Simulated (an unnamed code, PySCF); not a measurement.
# What r²SCAN and CCSD(T) cost for C5H5OP

C5H5OP (SMILES C=Cc1occp1) has 12 atoms, and is taken here as neutral and with spin multiplicity 1. A run at the CCSD(T)/def2-SVP level (127 basis functions) finished in 31 s in the unnamed code, on 2 threads of an Arm Neoverse V2.

Neighbour distances: C–P 1.74 to 1.78 Å, C–O 1.35 to 1.36 Å, C–C 1.35 to 1.44 Å, C–H 1.09 to 1.10 Å. Single points, run with the unnamed code. Each one ran with 2 threads of an Arm Neoverse V2.
- MP2 (def2-TZVPP, 298 functions; 11 frozen orbitals): 15 s; energy −609.07834 hartree, correlation energy −1.17143 hartree
- CCSD(T) (def2-SVP, 127 functions; 11 frozen orbitals): 31 s; energy −608.52434 hartree, correlation energy −1.03945 hartree

No cost ratio is given, since the runs differ in settings.

Another geometry was used too. Neighbour distances: C–P 1.68 to 1.72 Å, C–O 1.32 to 1.35 Å, C–C 1.36 to 1.44 Å, C–H 1.05 to 1.15 Å. TDDFT calculation with polarisability, run with PySCF 2.14.0 (with in-house routines). Settings: def2-SVPD (187 functions); density fitting; ωB97X-D (5 singlets and 2 triplets). Result: lowest singlet excitation 4.42 eV, HOMO–LUMO gap 8.02 eV.

Another geometry was used too. Neighbour distances: C–P 1.73 to 1.76 Å, C–O 1.33 to 1.35 Å, C–C 1.33 to 1.44 Å, C–H 1.07 to 1.08 Å. Single point, run with the unnamed code. Settings: def2-SVP (127 functions); no search from other starts. r²SCAN-D4 took 3.3 s on 2 threads of an Arm Neoverse V2. Result: energy −609.59285 hartree.

The CCSD(T)/def2-SVP run was launched with `dft run input.yaml --threads 2 --pin off --max-ram 4350MiB --events-out events.jsonl --progress --plain --runs-dir runs`.

Times are wall-clock times, each measured once on a host shared with other jobs, which makes it rough. The times of the unnamed code are those of a development build of December 2026. Unless noted, its times include a search for a lower state from other starts. Results belong to these settings; their convergence is not shown here.
